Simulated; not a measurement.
# CH6AsMg at 2 levels of theory: results, times and hardware

CH6AsMg (SMILES [CH3][Mg][AsH3+]) has 9 atoms, and is taken here with a charge of +1 and with spin multiplicity 3, which need not be its ground state. A run at the PBE0/def2-TZVPD level (180 basis functions) finished in 7.2 s, on 2 threads of an Arm Neoverse V2. Every run below took under ten seconds.

Neighbour distances: Mg–As 2.73 Å, Mg–C 2.07 Å, As–H 1.51 Å, C–H 1.10 Å. Single point, computed with an electronic-structure code. Settings: def2-TZVPD (180 functions); unrestricted. PBE0 took 7.2 s on 2 threads of an Arm Neoverse V2. Result: energy −2476.86373 hartree.

Another geometry was used too. Neighbour distances: Mg–As 3.00 Å, Mg–C 2.08 Å, As–H 1.49 Å, C–H 1.09 Å. Single point, computed with an electronic-structure code. Settings: def2-SVP (94 functions); unrestricted; no search from other starts. r²SCAN-D4 took 2.7 s on 2 threads of an Arm Neoverse V2. Result: energy −2476.84635 hartree.

The PBE0/def2-TZVPD run was launched with `dft run input.yaml --threads 2 --pin off --max-ram 4350MiB --events-out events.jsonl --progress --plain --runs-dir runs`.

Times are wall-clock times, each measured once on a shared host, where other jobs can slow it. The times of the program are those of a development build of December 2026. Unless noted, its times include a search for a lower state from other starts. Results belong to these settings; their convergence is not shown here.
